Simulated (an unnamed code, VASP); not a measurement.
# Bi2Te2Se: PBEsol and r²SCAN

The system is a crystal of composition Bi2Te2Se. A relaxation of cell and atoms at the r²SCAN+rVV10 level (10 atoms, 6×6×2 k mesh) needed 2.8 min in the unnamed code, on 4 threads of an Intel Xeon 6975P-C (Granite Rapids).

Starting cell: 10 atoms, space group C2/m, edges of 6.546, 6.546 and 12.613 Å, angles of 109.9°, 109.9° and 37.9°, 30.95 Å³ per atom. Relaxation of cell and atoms, run with the unnamed code. Further output: fields on a grid. Settings: plane waves to 500 eV with PAW; a 6×6×2 k mesh; no spin polarisation. r²SCAN+rVV10 took 2.8 min on 4 threads of an Intel Xeon 6975P-C (Granite Rapids). Result: relaxed volume 32.31 Å³/atom, gap 0.60 eV.

The cell is the same as at the start above. Single point with forces and stress, run with VASP 6.6.1. Settings: plane waves to 500 eV with PAW (Bi_d, Se, Te); a 6×6×2 k mesh; no spin polarisation; PBEsol. Result: gap 0.36 eV, pressure 0.0 GPa, largest force 0.018 eV/Å.

The r²SCAN+rVV10 run was launched with `dft run input.yaml --threads 4 --pin off --max-ram 4608MiB --backend cpu --events-out ev --progress --plain --runs-dir out`.

Each time is the wall time of a single run on a host shared with other jobs, which makes it rough. The unnamed code was a development build of December 2026, and later builds may differ in speed. Gaps are read on the k mesh, which can miss the band edges. Results belong to these settings; their convergence is not shown here.
